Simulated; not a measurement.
The cost of calculations on AgPbBiTe3

The system is a crystal of composition AgPbBiTe3. A run at the r²SCAN level (6 atoms, 6×6×6 k mesh) needed 73 s, on 2 threads of an Arm Neoverse V1. Every run below took under five minutes.

Cell: 6 atoms, space group Imm2, edges of 4.485, 6.377 and 7.753 Å, angles of 114.3°, 106.8° and 90°, 31.95 Å³ per atom. Single points with forces, stress, Bader charges and fields on a grid, computed with an electronic-structure code. Settings: plane waves to 500 eV with PAW; a 6×6×6 k mesh; no spin polarisation. Each one ran with 2 threads of an Arm Neoverse V1.

Method  Gap (eV)  Pressure (GPa)  Largest force (eV/Å)  Wall time
PBE     none      −0.2            0.070                 59 s
r²SCAN  none      −0.9            0.066                 73 s

No ratio is drawn from the two times, since the runs differ in settings.

The r²SCAN run was launched with:
    dft run input.yaml --threads 2 --pin off --max-ram 4096MiB --backend cpu --events-out ev --progress --plain --runs-dir out

Each time is the wall time of a single run on a host shared with other jobs, which makes it rough. The times of the program are those of a development build of December 2026. The results hold for the settings shown, and need not be converged.
